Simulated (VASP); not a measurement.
# W4Re: results and run times by method

The system is a slab of composition W4Re. A run at the r²SCAN level (5 atoms, 10×10×1 k mesh) took 10 min in VASP, with 1 MPI rank on an Intel Xeon Platinum 8375C (Ice Lake).

Cell: 5 atoms, edges of 3.135, 3.135 and 22.270 Å, angles of 90°. Single point with forces, stress and fields on a grid, run with VASP 6.6.1. Settings: plane waves to 520 eV with PAW (Re, W_sv); a 12×12×1 k mesh; no spin polarisation. LDA+U (U = 5 eV on W) took 3.7 min with 1 MPI rank on an Intel Xeon Platinum 8488C (Sapphire Rapids). Result: no gap, largest force 0.735 eV/Å.

The forces show that the atoms are well away from equilibrium.

Another structure of this composition: 5 atoms, edges of 3.169, 3.169 and 22.337 Å, angles of 90°. Single point with forces and stress, run with VASP 6.6.1. Settings: plane waves to 520 eV with PAW (Re, W_sv); a 10×10×1 k mesh; no spin polarisation. r²SCAN took 10 min with 1 MPI rank on an Intel Xeon Platinum 8375C (Ice Lake). Result: no gap, largest force 0.132 eV/Å.

The time of r²SCAN includes a first step with PBE, which took 2.1 min.

Each step of the r²SCAN run was launched with `mpirun -np 1 vasp_std > vasp.out`.

Each time is the wall time of a single run on a shared host, where other jobs can slow it. The results hold for the settings shown, and need not be converged.
